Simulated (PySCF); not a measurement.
# How long does PBE0 take for C5H6ClFO?

C5H6ClFO (SMILES COC1CC1=C(F)Cl) has 14 atoms, and is taken here as neutral and with spin multiplicity 1. An NMR calculation at the PBE0/IGLO-II level (225 basis functions) finished in 24 s in PySCF, on 1 thread of an Arm Neoverse V2. Every run below took under a minute.

Neighbour distances include: C–Cl 1.73 Å, C–F 1.35 Å, C–O 1.39 to 1.41 Å, C–C 1.30 to 1.51 Å. NMR calculations, run with PySCF 2.14.0 (with in-house routines). Settings: density fitting. Hardware for each run: 1 thread of an Arm Neoverse V2.

| Method | Basis | Mean C shielding (ppm) | Mean H shielding (ppm) | HOMO–LUMO gap (eV) | Wall time | Notes |
| --- | --- | --- | --- | --- | --- | --- |
| BHandHLYP | pcSseg-1 (173 functions) | 106.8 | 28.87 | 9.44 | 23 s | also fields on a grid |
| PBE0 | IGLO-II (225 functions) | 109.1 | 29.06 | 7.15 | 24 s |  |

No ratio is drawn from the two times, since the runs differ in settings.

Times are wall-clock times, each measured once on a host shared with other jobs, which makes it rough. The results hold for the settings shown, and need not be converged.
